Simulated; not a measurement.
# CH4O2S2W: results and run times by method

CH4O2S2W has 10 atoms, and is taken here as neutral and with spin multiplicity 1. A run at the CCSD(T)/def2-SVP level (130 basis functions) took 49 s, on 2 threads of an Arm Neoverse V1.

Neighbour distances include: W–S 2.14 to 2.34 Å, W–O 1.70 to 1.85 Å, C–O 1.40 Å, S–H 1.36 Å. Single points, computed with an electronic-structure code. Settings: core potential. Each run used 2 threads of an Arm Neoverse V1.

| Method | Basis | Energy (hartree) | Correlation energy (hartree) | Wall time | Notes |
| --- | --- | --- | --- | --- | --- |
| MP2 | def2-TZVPP (289 functions) | −1053.14882 | −1.52611 | 13 s | 13 frozen orbitals |
| CCSD(T) | def2-SVP (130 functions) | −1052.28731 | −1.20949 | 49 s | 13 frozen orbitals |

No ratio is drawn from the two times, since the runs differ in settings.

The CCSD(T)/def2-SVP run was launched with `dft run input.yaml --threads 2 --pin off --max-ram 6090MiB --events-out events.jsonl --progress --plain --runs-dir runs`.

Times are wall-clock times, each measured once on a shared host, where other jobs can slow it. The times of the program are those of a development build of December 2026. Unless noted, its times include a search for a lower state from other starts. Results belong to these settings; their convergence is not shown here.
